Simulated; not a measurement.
# The cost of calculations on K2

K2 has 2 atoms, and is taken here with a charge of −1 and with spin multiplicity 2. A run at the B2PLYP/def2-TZVPPD level finished in 5.8 s, on 2 threads of an Arm Neoverse V1.

Neighbour distances: K–K 5.05 Å. Single points, computed with an electronic-structure code. Settings: def2-TZVPPD; unrestricted. Each one ran with 2 threads of an Arm Neoverse V1.

| Method | Energy (hartree) | Wall time | Notes |
| --- | --- | --- | --- |
| LDA | −1196.38632 | 5.2 s |  |
| ωB97M-V | −1199.79030 | 18 s |  |
| B2PLYP | −1199.55187 | 5.8 s | 10 frozen orbitals |

No ratio to LDA is drawn for ωB97M-V or B2PLYP, because of searches for a lower state. ⟨S²⟩ of the unrestricted determinant reaches 0.95, against 0.75 for a pure spin state.

The B2PLYP run was launched with `dft run input.yaml --threads 2 --pin off --max-ram 5120MiB --backend cpu --events-out ev --progress --plain --runs-dir out`.

Each time is the wall time of a single run on a host shared with other jobs, which makes it rough. The times of the program are those of a development build of December 2026. Unless noted, its times include a search for a lower state from other starts. Results belong to these settings; their convergence is not shown here.
